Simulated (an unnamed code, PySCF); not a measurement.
C5H3O5PW at 10 levels of theory: results, times and hardware

C5H3O5PW has 15 atoms, and is taken here as neutral and with spin multiplicity 1. A run at the RPA@PBE/def2-SVP level (205 basis functions) needed 8.5 s in the unnamed code, on 4 threads of an Arm Neoverse V2, building on an earlier run.

Neighbour distances: W–P 2.52 Å, W–C 2.02 to 2.06 Å, C–O 1.14 to 1.15 Å, P–H 1.42 Å. Single points, run with the unnamed code. Settings: def2-TZVPP; core potential. Hardware for each run: one NVIDIA H100 GPU and 4 threads of an AMD EPYC 7R13 (Zen 3).

Method     Energy (hartree)  Dipole (D)  Wall time  Notes
PBE-D4     −976.62052        3.96        2.8 s      also forces
r²SCAN-D4  −977.05204        4.13        3.3 s      also forces
B3LYP-D4   −977.37735        4.09        2.8 s      also forces
PBE0-D4    −976.55538        4.13        3.3 s      also forces
ωB97M-V    −977.03841        3.94        5.1 s      also forces
B2PLYP     −976.68869        –           3.0 s
MP2        −975.46594        –           2.2 s
CCSD(T)    −975.52099        –           46 s

No ratio to PBE-D4 is drawn for the higher levels, because of different settings or a GPU on a shared host.

Another geometry was used too. Neighbour distances: W–P 2.54 Å, W–C 2.02 to 2.06 Å, C–O 1.15 Å, P–H 1.42 Å. Single points, run with the unnamed code. Settings: def2-SVP (205 functions); no search from other starts; core potential; started from an earlier run. Each run used 4 threads of an Arm Neoverse V2.

Method   Energy (hartree)  Correlation energy (hartree)  HOMO–LUMO gap (eV)  Wall time  Notes
PBE-D4   −975.82233        –                             3.19                3.0 s
RPA@PBE  −974.89336        −2.97999                      –                   8.5 s      15 frozen orbitals

No cost ratio is given, because of a start from an earlier run.

Neighbour distances: W–P 2.52 Å, W–C 2.02 to 2.06 Å, C–O 1.14 to 1.15 Å, P–H 1.42 Å. Single points, run with PySCF 2.14.0. Settings: def2-TZVPP (450 functions); density fitting; core potential. Each run used 4 threads of an Intel Xeon Platinum 8375C (Ice Lake).

Method     Energy (hartree)  HOMO–LUMO gap (eV)  Dipole (D)  Notes
PBE-D4     −976.62065        3.19                3.96
r²SCAN-D4  −977.05199        3.47                4.13
PBE0-D4    −976.55539        4.83                4.12
PBE-QIDH   −976.27788        –                   –           15 frozen orbitals

The RPA@PBE/def2-SVP run was launched with:
    dft run in.yaml --threads 4 --pin off --events-out ev --progress --plain --max-ram 6963MiB

Times are wall-clock times, each measured once on a host shared with other jobs, which makes it rough. Other jobs may have used the GPU too. The unnamed code was a development build of December 2026, and later builds may differ in speed. Unless noted, its times include a search for a lower state from other starts. The results hold for the settings shown, and need not be converged.
